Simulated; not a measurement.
# Timings for GaAlSiH3Cl: MP2 and CCSD(T)

GaAlSiH3Cl (SMILES Cl[SiH]1[AlH2-][Ga+]1) has 7 atoms, and is taken here as neutral and with spin multiplicity 1. A run at the CCSD(T)/def2-SVP level (101 basis functions) took 22 s, on 1 thread of an Intel Xeon at 2.5 GHz (Skylake/Cascade Lake).

Neighbour distances include: Ga–Si 2.43 Å, Ga–Al 2.50 Å, Si–Cl 2.09 Å, Al–Si 2.57 Å. Single points, run with an electronic-structure code. Each run used 1 thread of an Intel Xeon at 2.5 GHz (Skylake/Cascade Lake).

| Method | Basis | Energy (hartree) | Correlation energy (hartree) | Wall time | Notes |
| --- | --- | --- | --- | --- | --- |
| MP2 | def2-TZVPP (216 functions) | −2915.97450 | −0.61394 | 25 s | 24 frozen orbitals |
| CCSD(T) | def2-SVP (101 functions) | −2915.32368 | −0.56068 | 22 s | 24 frozen orbitals |

No cost ratio is given, since the runs differ in settings.

The CCSD(T)/def2-SVP run was launched with `dft run input.yaml --threads 1 --pin off --max-ram 2610MiB --events-out events.jsonl --progress --plain --runs-dir runs`.

Times are wall-clock times, each measured once on a shared host, where other jobs can slow it. The program was a development build of December 2026, and later builds may differ in speed. Unless noted, its times include a search for a lower state from other starts. Results belong to these settings; their convergence is not shown here.
